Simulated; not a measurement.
The cost of calculations on AlSnF5

The system is a crystal of composition AlSnF5. A run at the HSE06 level (7 atoms, 4×4×4 k mesh) took 42 s, on 4 threads of an Intel Xeon 6975P-C (Granite Rapids). Every run below took under a minute.

Cell: 7 atoms, space group Immm, edges of 5.614 Å, angles of 141.3°, 105.8° and 87°, 14.67 Å³ per atom. Single points with forces, stress and bands on a path, computed with an electronic-structure code. Settings: no spin polarisation. Each one ran with 4 threads of an Intel Xeon 6975P-C (Granite Rapids).

Method  Basis        k mesh  Gap (eV)  Pressure (GPa)  Largest force (eV/Å)  Wall time  Notes
PBE     PAW, 420 eV  8×8×8   3.76      4.5             0.214                 3.4 s      also fields on a grid
r²SCAN  PAW, 500 eV  8×8×8   4.03      0.9             0.015                 5.1 s
HSE06   PAW, 420 eV  4×4×4   4.90      1.8             0.098                 42 s       also fields on a grid
PBE0    PAW, 420 eV  4×4×4   5.63      1.7             0.098                 43 s

No ratio to PBE is drawn for r²SCAN, HSE06 or PBE0, since the runs differ in settings.

Starting cell: 7 atoms, space group Immm, edges of 5.676 Å, angles of 141.2°, 105.6° and 87.2°, 15.19 Å³ per atom. Relaxation of cell and atoms, computed with an electronic-structure code. Settings: plane waves to 500 eV with PAW; an 8×8×8 k mesh; no spin polarisation. r²SCAN+rVV10 took 34 s on 4 threads of an Intel Xeon 6975P-C (Granite Rapids). Result: relaxed volume 14.67 Å³/atom, gap 3.97 eV.

The HSE06 run was launched with:
    dft run input.yaml --threads 4 --pin off --max-ram 5529MiB --backend cpu --events-out ev --progress --plain --runs-dir out

Each time is the wall time of a single run on a host shared with other jobs, which makes it rough. The times of the program are those of a development build of December 2026. Gaps are read on the k mesh, which can miss the band edges. Results belong to these settings; their convergence is not shown here.
